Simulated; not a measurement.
# How long does PBE0 take for C10H17O3P?

C10H17O3P has 31 atoms, and is taken here with a charge of +1 and with spin multiplicity 2. A run at the PBE0-D4/def2-SVP level (285 basis functions) took 47 s, on 4 threads of an Arm Neoverse V1. Every run below took under a minute.

Neighbour distances include: P–O 1.51 to 1.65 Å, C–P 1.83 Å, C–C 1.54 to 1.55 Å, O–H 0.98 Å. Single points, run with an electronic-structure code. Settings: def2-SVP (285 functions); unrestricted; no search from other starts. Hardware for each run: 4 threads of an Arm Neoverse V1.

| Method | Energy (hartree) | Wall time | Notes |
| --- | --- | --- | --- |
| PBE-D4 | −956.68158 | 44 s | started from an earlier run |
| PBE0-D4 | −956.75485 | 47 s |  |

No cost ratio is given, since the runs differ in settings.

The PBE0-D4 run was launched with `dft run in.yaml --threads 4 --pin off --events-out ev --progress --plain --max-ram 6963MiB`.

Each time is the wall time of a single run on a host shared with other jobs, which makes it rough. The program was a development build of December 2026, and later builds may differ in speed. The results hold for the settings shown, and need not be converged.
